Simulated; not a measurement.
# C2H3Ge at 3 levels of theory: results, times and hardware

C2H3Ge (SMILES [CH]1=[Ge-][CH2]1) has 6 atoms, and is taken here with a charge of −1 and with spin multiplicity 1. A run at the CCSD(T)/def2-SVPD level (102 basis functions) finished in 31 s, on 1 thread of an AMD EPYC (Zen 3). Every run below took under a minute.

Neighbour distances: Ge–C 1.82 to 2.14 Å, C–C 1.49 Å, C–H 1.10 to 1.11 Å. Single points, run with an electronic-structure code. Each run used 1 thread of an AMD EPYC (Zen 3).

| Method | Basis | Energy (hartree) | Correlation energy (hartree) | Wall time | Notes |
| --- | --- | --- | --- | --- | --- |
| MP2 | def2-TZVPPD (179 functions) | −2153.37625 | −0.60929 | 15 s | 11 frozen orbitals |
| CCSD(T) | def2-SVPD (102 functions) | −2152.99519 | −0.57614 | 31 s | 11 frozen orbitals |

No ratio is drawn from the two times, since the runs differ in settings.

Another geometry was used too. Neighbour distances: Ge–C 1.80 to 2.02 Å, C–C 1.49 Å, C–H 1.10 to 1.12 Å. Single point, run with an electronic-structure code. Settings: def2-SVPD (102 functions); no search from other starts. r²SCAN-D4 took 4.8 s on 1 thread of an AMD EPYC (Zen 3). Result: energy −2154.58391 hartree.

The CCSD(T)/def2-SVPD run was launched with `dft run input.yaml --threads 1 --pin off --max-ram 2610MiB --events-out events.jsonl --progress --plain --runs-dir runs`.

Times are wall-clock times, each measured once on a host shared with other jobs, which makes it rough. The program was a development build of December 2026, and later builds may differ in speed. Unless noted, its times include a search for a lower state from other starts. The results hold for the settings shown, and need not be converged.
